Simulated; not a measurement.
How long does CCSD(T) take for SnSi2NH9?

SnSi2NH9 (SMILES [SiH3][N]([SiH3])[SnH3]) has 13 atoms, and is taken here as neutral and with spin multiplicity 1. A run at the CCSD(T)/def2-TZVPP level (291 basis functions) needed 6.8 min, on 4 threads of an Arm Neoverse V1. Every run below took under ten minutes.

Neighbour distances: Sn–N 2.05 Å, Si–N 1.73 Å, Sn–H 1.70 to 1.71 Å, Si–H 1.49 Å. Single points, run with an electronic-structure code. Settings: core potential. Hardware for each run: 4 threads of an Arm Neoverse V1.

Method     Basis                       Energy (hartree)  Correlation energy (hartree)  HOMO–LUMO gap (eV)  Dipole (D)  Wall time  Notes
LDA        def2-TZVPP (291 functions)  −850.31545        –                             4.41                –           2.0 s
revPBE-D4  def2-TZVPP (291 functions)  −853.43473        –                             4.68                –           3.3 s
B97M-V     def2-TZVPP (291 functions)  −853.35885        –                             5.18                –           14 s
r²SCAN-D4  def2-TZVPP (291 functions)  −853.50221        –                             5.19                1.41        7.5 s      also forces
HSE06-D4   def2-TZVPP (291 functions)  −853.18378        –                             5.93                –           6.0 s
PBE0-D4    def2-TZVPP (291 functions)  −853.20338        –                             6.69                –           5.5 s
ωB97X-V    def2-TZVPP (291 functions)  −853.38611        –                             10.95               –           14 s
B2PLYP     def2-TZVPP (291 functions)  −853.00465        –                             –                   –           9.6 s      15 frozen orbitals
MP2        def2-QZVPP (549 functions)  −852.05507        −1.05316                      –                   –           35 s       15 frozen orbitals
RPA@PBE    def2-TZVPP (291 functions)  −852.27537        −1.36904                      –                   –           8.5 s      15 frozen orbitals
CCSD(T)    def2-TZVPP (291 functions)  −851.86599        −0.88808                      –                   –           6.8 min    15 frozen orbitals

With matching settings and hardware, B2PLYP/def2-TZVPP took about 4.8 times as long as LDA/def2-TZVPP, RPA@PBE/def2-TZVPP about 4.2 times and CCSD(T)/def2-TZVPP about 200 times. No ratio to LDA/def2-TZVPP is drawn for r²SCAN-D4/def2-TZVPP or MP2/def2-QZVPP, since the runs differ in settings.

The CCSD(T)/def2-TZVPP run was launched with:
    dft run in.yaml --threads 4 --pin off --events-out ev --progress --plain --max-ram 10444MiB

Each time is the wall time of a single run on a host shared with other jobs, which makes it rough. The times of the program are those of a development build of December 2026. Unless noted, its times include a search for a lower state from other starts. The results hold for the settings shown, and need not be converged.
